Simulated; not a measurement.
# Timings for Sn2GeTe3: PBE and r²SCAN

The system is a crystal of composition Sn2GeTe3. A run at the r²SCAN level (6 atoms, 12×12×4 k mesh) took 62 s, on 1 thread of an Intel Xeon 6975P-C (Granite Rapids). Every run below took under five minutes.

Cell: 6 atoms, space group P3m1, edges of 4.421, 4.421 and 11.135 Å, angles of 90°, 90° and 120°, 31.41 Å³ per atom. Single points, run with an electronic-structure code. Settings: a 12×12×4 k mesh; no spin polarisation. Hardware for each run: 1 thread of an Intel Xeon 6975P-C (Granite Rapids).

| Method | Basis | Gap (eV) | Pressure (GPa) | Largest force (eV/Å) | Wall time | Notes |
| --- | --- | --- | --- | --- | --- | --- |
| PBE | PAW, 420 eV | 0.44 | – | – | 1.7 min | started from an earlier run; also bands on a path |
| r²SCAN | PAW, 500 eV | 0.56 | −0.8 | 0.142 | 62 s | also forces and stress |

No ratio is drawn from the two times, since the runs differ in settings.

The r²SCAN run was launched with `dft run input.yaml --threads 1 --pin off --max-ram 2560MiB --backend cpu --events-out ev --progress --plain --runs-dir out`.

Times are wall-clock times, each measured once on a host shared with other jobs, which makes it rough. The times of the program are those of a development build of December 2026. Gaps are read on the k mesh, which can miss the band edges. Results belong to these settings; their convergence is not shown here.
